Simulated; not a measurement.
Timings for C4H8S: HF and r²SCAN

C4H8S (SMILES SC1CCC1) has 13 atoms, and is taken here as neutral and with spin multiplicity 1. A run at the r²SCAN-D4/def2-SVP level (114 basis functions) took 1.9 s, on 2 threads of an Intel Xeon at 2.7 GHz. Every run below took under ten seconds.

Neighbour distances: C–S 1.82 Å, C–C 1.53 to 1.54 Å, S–H 1.33 Å, C–H 1.09 Å. Single points, run with an electronic-structure code. Each one ran with 2 threads of an Intel Xeon at 2.7 GHz.

Method     Basis                     Energy (hartree)  Wall time  Notes
r²SCAN-D4  def2-SVP (114 functions)  −555.03512        1.9 s      no search from other starts
HF         STO-3G (37 functions)     −547.44586        0.31 s

No ratio is drawn from the two times, since the runs differ in settings.

The r²SCAN-D4/def2-SVP run was launched with:
    dft run input.yaml --threads 2 --pin off --max-ram 4350MiB --events-out events.jsonl --progress --plain --runs-dir runs

Each time is the wall time of a single run on a shared host, where other jobs can slow it. The program was a development build of December 2026, and later builds may differ in speed. Unless noted, its times include a search for a lower state from other starts. Results belong to these settings; their convergence is not shown here.
